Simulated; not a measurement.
How long does r²SCAN take for TiNH5O3?

TiNH5O3 has 10 atoms, and is taken here as neutral and with spin multiplicity 1. A run at the r²SCAN-D4/def2-SVP level (112 basis functions) finished in 1.3 s, on 2 threads of an Intel Xeon 6975P-C (Granite Rapids).

Neighbour distances include: Ti–O 1.73 to 2.09 Å, Ti–N 1.70 Å, Ti–H 1.96 to 2.36 Å, O–H 0.96 to 1.00 Å. Single points, computed with an electronic-structure code. Each one ran with 2 threads of an Intel Xeon 6975P-C (Granite Rapids).

Method     Basis                     Energy (hartree)  HOMO–LUMO gap (eV)  Wall time  Notes
r²SCAN-D4  def2-SVP (112 functions)  −1132.52980       3.74                1.3 s      no search from other starts
HF         STO-3G (43 functions)     −1118.10321       –                   0.20 s

No cost ratio is given, since the runs differ in settings.

The r²SCAN-D4/def2-SVP run was launched with:
    dft run input.yaml --threads 2 --pin off --max-ram 5220MiB --events-out events.jsonl --progress --plain --runs-dir runs

Each time is the wall time of a single run on a host shared with other jobs, which makes it rough. The times of the program are those of a development build of December 2026. Unless noted, its times include a search for a lower state from other starts. The results hold for the settings shown, and need not be converged.
